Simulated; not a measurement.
# The cost of calculations on KGeSiH3

KGeSiH3 (SMILES [SiH+]1[K-][GeH2]1) has 6 atoms, and is taken here as neutral and with spin multiplicity 1. A run at the r²SCAN-D4/def2-SVP level (89 basis functions) finished in 7.5 s, on 2 threads of an Intel Xeon at 2.5 GHz (Skylake/Cascade Lake). Every run below took under ten seconds.

Neighbour distances include: K–Ge 3.12 Å, Ge–Si 2.37 Å, K–Si 3.17 Å, Ge–H 1.61 Å. Single points, run with an electronic-structure code. Hardware for each run: 2 threads of an Intel Xeon at 2.5 GHz (Skylake/Cascade Lake).
- r²SCAN-D4 (def2-SVP, 89 functions; no search from other starts): 7.5 s; energy −2967.65342 hartree
- HF (STO-3G, 43 functions): 2.5 s; energy −2932.06818 hartree

No ratio is drawn from the two times, since the runs differ in settings. A busy host probably lengthened the run of HF/STO-3G.

The r²SCAN-D4/def2-SVP run was launched with `dft run input.yaml --threads 2 --pin off --max-ram 4350MiB --events-out events.jsonl --progress --plain --runs-dir runs`.

Times are wall-clock times, each measured once on a host shared with other jobs, which makes it rough. The program was a development build of December 2026, and later builds may differ in speed. Unless noted, its times include a search for a lower state from other starts. Results belong to these settings; their convergence is not shown here.
